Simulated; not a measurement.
GaSiH3Te: results and run times by method

GaSiH3Te (SMILES [SiH2-][Ga+][TeH]) has 6 atoms, and is taken here as neutral and with spin multiplicity 1. A run at the r²SCAN-D4/def2-SVP level (91 basis functions) took 1.6 s, on 2 threads of an Arm Neoverse V2.

Neighbour distances: Ga–Te 2.64 Å, Ga–Si 2.45 Å, Te–H 1.68 Å, Si–H 1.52 to 1.54 Å. Single points, run with an electronic-structure code. Each run used 2 threads of an Arm Neoverse V2.

Method     Basis                    Energy (hartree)  Wall time  Notes
r²SCAN-D4  def2-SVP (91 functions)  −2483.87500       1.6 s      no search from other starts; core potential
HF         STO-3G (57 functions)    −8735.26147       1.0 s

No cost ratio is given, since the runs differ in settings.

The r²SCAN-D4/def2-SVP run was launched with:
    dft run input.yaml --threads 2 --pin off --max-ram 4350MiB --events-out events.jsonl --progress --plain --runs-dir runs

Times are wall-clock times, each measured once on a shared host, where other jobs can slow it. The times of the program are those of a development build of December 2026. Unless noted, its times include a search for a lower state from other starts. Results belong to these settings; their convergence is not shown here.
